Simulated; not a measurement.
# InSi2H2SF: results and run times by method

InSi2H2SF has 7 atoms, and is taken here as neutral and with spin multiplicity 1. A run at the r²SCAN-D4/def2-SVP level (104 basis functions) needed 1.1 s, on 2 threads of an Intel Xeon 6975P-C (Granite Rapids).

Neighbour distances include: In–S 2.91 Å, In–Si 2.98 Å, In–F 2.21 Å, Si–S 2.23 to 2.28 Å. No bond of normal length joins InSi2SF, H and H, which come within 0.78 Å. Single points, run with an electronic-structure code. Hardware for each run: 2 threads of an Intel Xeon 6975P-C (Granite Rapids).
- r²SCAN-D4 (def2-SVP, 104 functions; no search from other starts; core potential): 1.1 s; energy −1267.93006 hartree, HOMO–LUMO gap 1.55 eV
- HF (STO-3G, 61 functions): 0.58 s; energy −6746.29049 hartree

No cost ratio is given, since the runs differ in settings.

The r²SCAN-D4/def2-SVP run was launched with `dft run input.yaml --threads 2 --pin off --max-ram 4350MiB --events-out events.jsonl --progress --plain --runs-dir runs`.

Each time is the wall time of a single run on a host shared with other jobs, which makes it rough. The times of the program are those of a development build of December 2026. Unless noted, its times include a search for a lower state from other starts. The results hold for the settings shown, and need not be converged.
